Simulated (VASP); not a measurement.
Timings for Sr8ZrTi7O24: PBEsol and r²SCAN

The system is a periodic cell of composition Sr8ZrTi7O24. A run at the r²SCAN level (40 atoms, 1×1×1 shifted k mesh) took 54 min in VASP, with 1 MPI rank on an AMD EPYC 7R43 (Zen 3).

Cell: 40 atoms, edges of 7.844 Å, angles of 90°, 12.07 Å³ per atom. Single points with forces and stress, computed with VASP 6.6.1. Settings: plane waves to 520 eV with PAW (O, Sr_sv, Ti_sv, Zr_sv); a 1×1×1 shifted k mesh; no spin polarisation; symmetry off. Each run used 1 MPI rank on an AMD EPYC 7R43 (Zen 3).

Method  Gap (eV)  Pressure (GPa)  Largest force (eV/Å)  Wall time  Notes
PBEsol  2.86      0.7             0.137                 27 min
r²SCAN  3.31      3.4             0.240                 54 min     also fields on a grid

No cost ratio is given, since the runs differ in settings. The gap is 0.45 eV wider with r²SCAN than with PBEsol. The time of r²SCAN includes a first step with PBE, which took 18 min. A busy host probably lengthened the run of PBEsol.

Each step of the r²SCAN run was launched with:
    mpirun -np 1 vasp_std > vasp.out

Times are wall-clock times, each measured once on a shared host, where other jobs can slow it. Gaps are read on the k mesh, which can miss the band edges. The 1×1×1 mesh is coarse, and a denser one would cost more. The results hold for the settings shown, and need not be converged.
